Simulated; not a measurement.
# CH6BF2N at 2 levels of theory: results, times and hardware

CH6BF2N has 11 atoms, and is taken here as neutral and with spin multiplicity 1. A geometry optimisation at the B3LYP-D4/def2-SVP level (100 basis functions) finished in 90 s, on 2 threads of an Intel Xeon Platinum 8259CL (Cascade Lake).

Neighbour distances at the start include: B–F 1.32 to 1.33 Å, C–N 1.46 Å, N–H 1.02 to 1.04 Å, C–H 1.10 to 1.11 Å. No bond of normal length joins BHF2 and CH5N, which come within 2.13 Å. Geometry optimisation, run with an electronic-structure code. Settings: def2-SVP (100 functions). B3LYP-D4 took 90 s on 2 threads of an Intel Xeon Platinum 8259CL (Cascade Lake). Result: energy −320.91121 hartree, dipole 5.91 D.

Neighbour distances at the start include: B–F 1.31 Å, C–N 1.45 Å, N–H 1.00 to 1.03 Å, C–H 1.09 to 1.10 Å. No bond of normal length joins BHF2 and CH5N, which come within 1.88 Å. Geometry optimisation, run with an electronic-structure code. Settings: def2-SVP (100 functions). HF took 25 s on 2 threads of an Arm Neoverse V2. Result: energy −319.26207 hartree, dipole 6.23 D.

The B3LYP-D4 run was launched with `dft run input.yaml --threads 2 --pin off --max-ram 3072MiB --backend cpu --events-out ev --progress --plain --runs-dir out`.

Times are wall-clock times, each measured once on a shared host, where other jobs can slow it. The times of the program are those of a development build of December 2026. Unless noted, its times include a search for a lower state from other starts. The results hold for the settings shown, and need not be converged.
